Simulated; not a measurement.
C6H6OSi at 3 levels of theory: results, times and hardware

C6H6OSi (SMILES C#C[SiH]1C=CC(O)=C1) has 14 atoms, and is taken here as neutral and with spin multiplicity 1. A run at the CCSD(T)/def2-SVP level (146 basis functions) finished in 73 s, on 2 threads of an Arm Neoverse V1. Every run below took under five minutes.

Neighbour distances include: Si–C 1.84 to 1.89 Å, C–O 1.36 Å, C–C 1.23 to 1.49 Å, Si–H 1.51 Å. Single points, computed with an electronic-structure code. Each run used 2 threads of an Arm Neoverse V1.

Method   Basis                       Energy (hartree)  Correlation energy (hartree)  Wall time  Notes
MP2      def2-TZVPP (343 functions)  −595.81852        −1.27706                      24 s       12 frozen orbitals
CCSD(T)  def2-SVP (146 functions)    −595.22677        −1.13885                      73 s       12 frozen orbitals

No ratio is drawn from the two times, since the runs differ in settings.

Another geometry was used too. Neighbour distances include: Si–C 1.85 to 1.89 Å, C–O 1.36 Å, C–C 1.20 to 1.46 Å, Si–H 1.47 Å. Single point, computed with an electronic-structure code. Settings: def2-SVP (146 functions); no search from other starts. r²SCAN-D4 took 4.5 s on 2 threads of an Arm Neoverse V1. Result: energy −596.34980 hartree, HOMO–LUMO gap 3.37 eV.

The CCSD(T)/def2-SVP run was launched with:
    dft run input.yaml --threads 2 --pin off --max-ram 5220MiB --events-out events.jsonl --progress --plain --runs-dir runs

Each time is the wall time of a single run on a host shared with other jobs, which makes it rough. The program was a development build of December 2026, and later builds may differ in speed. Unless noted, its times include a search for a lower state from other starts. Results belong to these settings; their convergence is not shown here.
